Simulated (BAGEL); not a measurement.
# How long does B3LYP take for C2H4FO?

C2H4FO has 8 atoms, and is taken here with a charge of +1 and with spin multiplicity 1. A run at the B3LYP/def2-SVPD level (118 basis functions) took 47 s in BAGEL, on 1 thread of an AMD EPYC 7571. Every run below took under five minutes.

Neighbour distances: C–F 1.38 Å, C–O 1.36 Å, C–C 1.51 Å, C–H 1.09 to 1.11 Å. Single points, computed with BAGEL 1.2.2. Settings: def2-SVPD (118 functions); density fitting with qzvpp-jkfit. Each one ran with 1 thread of an AMD EPYC 7571.

| Method | Energy (hartree) | HOMO–LUMO gap (eV) | Wall time |
| --- | --- | --- | --- |
| HF | −251.65130 | 10.03 | 8.1 s |
| B3LYP | −252.97441 | 1.39 | 47 s |
| PBE0 | −252.69450 | 1.33 | 85 s |

At the same numerical settings on the same kind of machine, PBE0 took about 10 times as long as HF.

The B3LYP run was launched with `BAGEL_NUM_THREADS=1 BAGEL dft.json > dft.out`.

Times are wall-clock times, each measured once on a host shared with other jobs, which makes it rough. Results belong to these settings; their convergence is not shown here.
